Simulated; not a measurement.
# What PBEsol and HSE06 cost for Cu4In4Se5S3

The system is a periodic cell of composition Cu4In4Se5S3. A run at the HSE06 level (64 atoms, 1×1×1 shifted k mesh) needed 81 s, on one NVIDIA GB300 GPU and 8 threads of an Arm Neoverse V2.

Cell: 64 atoms, space group P1, edges of 11.311, 11.317 and 11.379 Å, angles of 90°, 22.76 Å³ per atom. Single point with forces, populations and analysis of states, run with an electronic-structure code. Settings: plane waves to 420 eV with PAW; a 1×1×1 shifted k mesh; no spin polarisation; symmetry off. HSE06 took 81 s on one NVIDIA GB300 GPU and 8 threads of an Arm Neoverse V2. Result: gap 1.93 eV, largest force 0.609 eV/Å.

The forces show that the atoms are well away from equilibrium.

Starting cell: 64 atoms, space group P1, edges of 11.313, 11.313 and 11.386 Å, angles of 90°, 22.77 Å³ per atom. Relaxation of the atoms and part of the cell, run with an electronic-structure code. Further output: populations. Settings: plane waves to 420 eV with PAW; a 1×1×1 shifted k mesh; no spin polarisation; symmetry off. PBEsol took 14 s on one NVIDIA GB300 GPU and 8 threads of an Arm Neoverse V2. Result: relaxed volume 22.76 Å³/atom, gap 0.92 eV.

The HSE06 run was launched with `dft run in.yaml --threads 8 --pin off --max-ram 118750MiB --runs-dir r --events-out ev --progress --plain --backend cuda --devices 0,`.

Times are wall-clock times, each measured once on a shared host, where other jobs can slow it. Other jobs may have used the GPU too. The times of the program are those of a development build of December 2026. Gaps are read on the k mesh, which can miss the band edges. Results belong to these settings; their convergence is not shown here.
